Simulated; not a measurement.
# SiPH3SeO: results and run times by method

SiPH3SeO has 7 atoms, and is taken here with a charge of −1 and with spin multiplicity 2. A run at the B97M-V/def2-SVP level (97 basis functions) needed 23 s, on 2 threads of an AMD EPYC. Every run below took under a minute.

Neighbour distances include: P–Se 2.33 Å, Si–Se 2.24 Å, Si–P 2.23 Å, P–O 1.65 Å. Single point with forces, computed with an electronic-structure code. Settings: 6-31G* (88 functions); unrestricted. SVWN5 took 7.5 s on 2 threads of an AMD EPYC. Result: energy −3102.74922 hartree.

Another geometry was used too. Neighbour distances include: P–Se 2.11 Å, Si–Se 2.04 Å, Si–P 1.93 Å, P–O 1.61 Å. The geometry need not be a minimum. Single point with forces, computed with an electronic-structure code. Settings: def2-SVP (97 functions); unrestricted. B97M-V took 23 s on 2 threads of an AMD EPYC. Result: energy −3108.17584 hartree.

The B97M-V/def2-SVP run was launched with `dft run in.yaml --threads 2 --pin off --events-out ev --progress --plain --max-ram 4352MiB`.

Times are wall-clock times, each measured once on a shared host, where other jobs can slow it. The times of the program are those of a development build of December 2026. Unless noted, its times include a search for a lower state from other starts. Results belong to these settings; their convergence is not shown here.
